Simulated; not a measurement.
# AlH3S3: results and run times by method

AlH3S3 (SMILES [SH][Al]([SH])[SH]) has 7 atoms, and is taken here as neutral and with spin multiplicity 3, which need not be its ground state. A run at the PBE0/def2-TZVPD level (208 basis functions) took 4.0 min, on 2 threads of an Arm Neoverse V2. Every run below took under five minutes.

Neighbour distances: Al–S 2.18 to 2.19 Å, S–H 1.35 Å. Single point, computed with an electronic-structure code. Settings: def2-TZVPD (208 functions); unrestricted. PBE0 took 4.0 min on 2 threads of an Arm Neoverse V2. Result: energy −1438.27341 hartree.

Another geometry was used too. Neighbour distances: Al–S 2.19 to 2.20 Å, S–H 1.33 Å. Single point, computed with an electronic-structure code. Settings: def2-SVP (87 functions); unrestricted; no search from other starts. r²SCAN-D4 took 5.1 s on 2 threads of an Arm Neoverse V2. Result: energy −1438.20819 hartree.

The PBE0/def2-TZVPD run was launched with `dft run input.yaml --threads 2 --pin off --max-ram 5220MiB --events-out events.jsonl --progress --plain --runs-dir runs`.

Times are wall-clock times, each measured once on a shared host, where other jobs can slow it. The program was a development build of December 2026, and later builds may differ in speed. Unless noted, its times include a search for a lower state from other starts. Results belong to these settings; their convergence is not shown here.
